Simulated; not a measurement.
# Timings for SiAsH3: PBE, CCSDT(Q) and more

SiAsH3 has 5 atoms, and is taken here with a charge of +1 and with spin multiplicity 2. A run at the CCSDT(Q)/cc-pVDZ level (60 basis functions) needed 98 s, on 1 thread of an Intel Xeon at 2.5 GHz. Every run below took under five minutes.

Neighbour distances: Si–As 2.34 Å, As–H 1.52 Å, Si–H 1.50 Å. Single points, run with an electronic-structure code. Settings: cc-pVDZ (60 functions). Each one ran with 1 thread of an Intel Xeon at 2.5 GHz.

| Method | Energy (hartree) | Correlation energy (hartree) | Wall time | Notes |
| --- | --- | --- | --- | --- |
| LDA | −2522.28712 | – | 3.2 s | unrestricted |
| PBE | −2526.28265 | – | 6.5 s | unrestricted |
| r²SCAN | −2526.72924 | – | 17 s | unrestricted; also forces |
| HF | −2524.51591 | – | 15 s | unrestricted |
| B3LYP | −2526.83626 | – | 5.5 s | unrestricted |
| BHLYP | −2526.75613 | – | 5.5 s | unrestricted |
| ωB97M-V | −2526.61404 | – | 21 s | unrestricted; also forces |
| B2PLYP | −2526.21948 | – | 7.5 s | 19 frozen orbitals; unrestricted |
| MP2 | −2524.70383 | −0.18793 | 2.2 s | 14 frozen orbitals; unrestricted; no search from other starts |
| RPA@PBE | −2524.84384 | −0.35975 | 11 s | 19 frozen orbitals; unrestricted |
| SC-NEVPT2(5,5) | −2524.68774 | – | 36 s | frozen core; restricted open-shell |
| CCSD(T) | −2524.73277 | −0.21686 | 41 s | 19 frozen orbitals; unrestricted; also forces |
| BCCD(T) | −2524.73281 | −0.21691 | 32 s | 19 frozen orbitals; unrestricted |
| CCSDT(Q) | −2524.73457 | −0.21866 | 98 s | 19 frozen orbitals; unrestricted |

No ratio to PBE is drawn for the higher levels, because of different settings or searches for a lower state. CCSDT(Q) lies 1.80 millihartree below CCSD(T). A busy host probably lengthened the run of HF.

The CCSDT(Q) run was launched with `dft run in.yaml --threads 1 --pin off --events-out ev --progress --plain --max-ram 2393MiB`.

Each time is the wall time of a single run on a host shared with other jobs, which makes it rough. The times of the program are those of a development build of December 2026. Unless noted, its times include a search for a lower state from other starts. The results hold for the settings shown, and need not be converged.
